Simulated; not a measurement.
# C3H5BrSi at 11 levels of theory: results, times and hardware

C3H5BrSi (SMILES C=C1[SiH2]C1Br) has 10 atoms, and is taken here as neutral and with spin multiplicity 1. A run at the CCSD(T)/def2-TZVPP level (253 basis functions) finished in 4.2 min, on 4 threads of an Arm Neoverse V2.

Neighbour distances include: C–Br 1.93 Å, Si–C 1.82 to 1.87 Å, C–C 1.32 to 1.49 Å, Si–H 1.48 Å. Single points, computed with an electronic-structure code. Each one ran with 4 threads of an Arm Neoverse V2.

| Method | Basis | Energy (hartree) | Correlation energy (hartree) | HOMO–LUMO gap (eV) | Dipole (D) | Wall time | Notes |
| --- | --- | --- | --- | --- | --- | --- | --- |
| LDA | def2-TZVPP (253 functions) | −2975.13493 | – | 3.46 | – | 1.5 s |  |
| BLYP-D4 | def2-TZVPP (253 functions) | −2980.93508 | – | 3.55 | – | 2.5 s |  |
| B97M-V | def2-TZVPP (253 functions) | −2980.41680 | – | 4.06 | – | 12 s |  |
| r²SCAN-D4 | def2-TZVPP (253 functions) | −2980.83619 | – | 3.91 | 2.04 | 6.5 s | also forces |
| HSE06-D4 | def2-TZVPP (253 functions) | −2980.38144 | – | 4.83 | – | 4.6 s |  |
| PBE0-D4 | def2-TZVPP (253 functions) | −2980.39088 | – | 5.61 | – | 4.1 s |  |
| r²SCAN0-D4 | def2-TZVPP (253 functions) | −2980.81728 | – | 5.84 | – | 7.0 s |  |
| PBE-QIDH | def2-TZVPP (253 functions) | −2979.96640 | – | – | – | 8.0 s | 17 frozen orbitals |
| MP2 | def2-QZVPP (480 functions) | −2979.12915 | −1.23680 | – | – | 35 s | 17 frozen orbitals |
| RPA@PBE | def2-TZVPP (253 functions) | −2979.19124 | −1.42334 | – | – | 6.5 s | 17 frozen orbitals |
| CCSD(T) | def2-TZVPP (253 functions) | −2978.78718 | −0.95815 | – | – | 4.2 min | 17 frozen orbitals |

At the same numerical settings on the same kind of machine, PBE-QIDH/def2-TZVPP took about 5.3 times as long as LDA/def2-TZVPP, RPA@PBE/def2-TZVPP about 4.3 times and CCSD(T)/def2-TZVPP about 170 times. No ratio to LDA/def2-TZVPP is drawn for r²SCAN-D4/def2-TZVPP or MP2/def2-QZVPP, since the runs differ in settings.

The CCSD(T)/def2-TZVPP run was launched with `dft run in.yaml --threads 4 --pin off --events-out ev --progress --plain --max-ram 10444MiB`.

Each time is the wall time of a single run on a shared host, where other jobs can slow it. The times of the program are those of a development build of December 2026. Unless noted, its times include a search for a lower state from other starts. Results belong to these settings; their convergence is not shown here.
